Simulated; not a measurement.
# The cost of calculations on LiBS

LiBS (SMILES [Li][S]#B) has 3 atoms, and is taken here as neutral and with spin multiplicity 1. A run at the r²SCAN-D4/def2-SVP level (41 basis functions) needed 0.87 s, on 1 thread of an Arm Neoverse V2. Every run below took under ten seconds.

Neighbour distances: B–S 1.65 Å, Li–S 2.12 Å. Single points, run with an electronic-structure code. Each run used 1 thread of an Arm Neoverse V2.

| Method | Basis | Energy (hartree) | Wall time | Notes |
| --- | --- | --- | --- | --- |
| r²SCAN-D4 | def2-SVP (41 functions) | −430.32096 | 0.87 s | no search from other starts |
| HF | STO-3G (19 functions) | −424.80724 | 0.08 s |  |

No ratio is drawn from the two times, since the runs differ in settings.

The r²SCAN-D4/def2-SVP run was launched with `dft run input.yaml --threads 1 --pin off --max-ram 2610MiB --events-out events.jsonl --progress --plain --runs-dir runs`.

Each time is the wall time of a single run on a shared host, where other jobs can slow it. The times of the program are those of a development build of December 2026. Unless noted, its times include a search for a lower state from other starts. The results hold for the settings shown, and need not be converged.
